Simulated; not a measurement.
# The cost of calculations on CH2S2Si

CH2S2Si has 6 atoms, and is taken here as neutral and with spin multiplicity 1. A run at the CCSD(T)/def2-TZVPP level (185 basis functions) took 74 s, on 2 threads of an Arm Neoverse N1. Every run below took under five minutes.

Neighbour distances include: Si–S 2.17 to 2.49 Å, C–S 1.63 Å, Si–C 1.87 Å, S–H 1.34 Å. Single points, computed with an electronic-structure code. Settings: def2-TZVPP (185 functions). Hardware for each run: 2 threads of an Arm Neoverse N1.
- PBE-D4: 3.6 s; energy −1124.68057 hartree
- r²SCAN-D4: 9.5 s; energy −1125.10294 hartree
- B3LYP-D4: 4.9 s; energy −1125.27039 hartree
- PBE0-D4: 5.5 s; energy −1124.76428 hartree, HOMO–LUMO gap 3.53 eV
- ωB97M-V: 18 s; energy −1125.13048 hartree
- CCSD(T) (16 frozen orbitals): 74 s; energy −1123.72448 hartree, correlation energy −0.68932 hartree

At the same numerical settings on the same kind of machine, r²SCAN-D4 took about 2.7 times as long as PBE-D4, ωB97M-V about 5.1 times and CCSD(T) about 21 times.

The CCSD(T) run was launched with `dft run in.yaml --threads 2 --pin off --events-out ev --progress --plain --max-ram 4352MiB`.

Each time is the wall time of a single run on a shared host, where other jobs can slow it. The times of the program are those of a development build of December 2026. Unless noted, its times include a search for a lower state from other starts. Results belong to these settings; their convergence is not shown here.
